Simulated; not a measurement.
The cost of calculations on Na6Au

Na6Au has 7 atoms, and is taken here with a charge of +1 and with spin multiplicity 1. A run at the CCSD(T)/def2-SVP level (122 basis functions) took 89 s, on 4 threads of an Arm Neoverse N1, building on an earlier run. Every run below took under five minutes.

Neighbour distances: Na–Au 2.92 to 2.96 Å, Na–Na 3.30 to 3.83 Å. Single points, run with an electronic-structure code. Settings: no search from other starts; core potential; started from an earlier run. Hardware for each run: 4 threads of an Arm Neoverse N1.

Method      Basis                      Energy (hartree)  Correlation energy (hartree)  HOMO–LUMO gap (eV)  Wall time  Notes
BLYP-D4     def2-TZVP (232 functions)  −1109.46263       –                             1.04                11 s
PBE-D4      def2-TZVP (232 functions)  −1108.82302       –                             1.06                9.0 s      also forces
r²SCAN-D4   def2-TZVP (232 functions)  −1109.33361       –                             1.22                20 s
PBE0-D4     def2-TZVP (232 functions)  −1108.85190       –                             2.01                15 s
r²SCAN0-D4  def2-TZVP (232 functions)  −1109.22594       –                             2.08                23 s
ωB97M-V     def2-TZVP (232 functions)  −1109.25662       –                             4.29                44 s
MP2         def2-TZVP (232 functions)  −1107.38052       −1.51676                      –                   13 s       6 frozen orbitals
CCSD(T)     def2-SVP (122 functions)   −1105.96869       −0.45994                      –                   89 s       6 frozen orbitals

No ratio to PBE-D4/def2-TZVP is drawn for the higher levels, since the runs differ in settings.

The CCSD(T)/def2-SVP run was launched with:
    dft run in.yaml --threads 4 --pin off --events-out ev --progress --plain --max-ram 4787MiB

Each time is the wall time of a single run on a host shared with other jobs, which makes it rough. The program was a development build of December 2026, and later builds may differ in speed. Results belong to these settings; their convergence is not shown here.
